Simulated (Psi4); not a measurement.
# C2H4N: results and run times by method

C2H4N has 7 atoms, and is taken here with a charge of +2 and with spin multiplicity 2. A run at the DSD-PBEP86/def2-TZVP level (117 basis functions) finished in 2.1 min in Psi4, on 1 thread of an AMD EPYC 7R43 (Zen 3). Every run below took under five minutes.

Neighbour distances: C–N 1.15 Å, C–C 1.39 Å, N–H 1.00 Å, C–H 1.10 Å. Single points, run with Psi4 1.11. Settings: def2-TZVP (117 functions); unrestricted.

| Method | Energy (hartree) | Wall time | Hardware | Notes |
| --- | --- | --- | --- | --- |
| B3LYP | −132.38771 | 62 s | 1 thread, AMD EPYC 9R14 (Zen 4) | also forces |
| CAM-B3LYP | −132.30658 | 86 s | 1 thread, AMD EPYC 9R14 (Zen 4) | also forces |
| DSD-PBEP86 | −132.12392 | 2.1 min | 1 thread, AMD EPYC 7R43 (Zen 3) | 3 frozen orbitals; density fitting for correlation |

No ratio to B3LYP is drawn for DSD-PBEP86, since the runs differ in hardware and settings.

The DSD-PBEP86 run was launched with `psi4 --qcschema input.json -n 1 --memory 1600MB`.

Times are wall-clock times, each measured once on a host shared with other jobs, which makes it rough. Results belong to these settings; their convergence is not shown here.
